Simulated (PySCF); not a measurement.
# The cost of calculations on C2H6ClNSi2

C2H6ClNSi2 (SMILES N#CC[SiH2][SiH2]Cl) has 12 atoms, and is taken here as neutral and with spin multiplicity 1. An NMR calculation at the B3LYP/pcSseg-1 level (153 basis functions) finished in 15 s in PySCF, on 1 thread of an Arm Neoverse V1. Every run below took under a minute.

Neighbour distances include: Si–Cl 2.08 Å, Si–Si 2.34 Å, Si–C 1.92 Å, C–N 1.16 Å. NMR calculations, computed with PySCF 2.14.0 (with in-house routines). Settings: pcSseg-1 (153 functions); density fitting. Each run used 1 thread of an Arm Neoverse V1.
- BLYP: 20 s; mean C shielding 118.6 ppm, mean H shielding 27.65 ppm, HOMO–LUMO gap 5.46 eV
- PBE: 20 s; mean C shielding 122.9 ppm, mean H shielding 27.37 ppm, HOMO–LUMO gap 5.41 eV
- B3LYP: 15 s; mean C shielding 120.9 ppm, mean H shielding 27.74 ppm, HOMO–LUMO gap 7.08 eV
- PBE0: 14 s; mean C shielding 125.4 ppm, mean H shielding 27.54 ppm, HOMO–LUMO gap 7.45 eV
- mPW1PW91: 15 s; mean C shielding 124.5 ppm, mean H shielding 27.62 ppm, HOMO–LUMO gap 7.50 eV

At the same numerical settings on the same kind of machine, PBE0 took about 0.72 times as long as PBE. A ratio under one can come from fewer iterations or a quieter host.

Times are wall-clock times, each measured once on a host shared with other jobs, which makes it rough. Results belong to these settings; their convergence is not shown here.
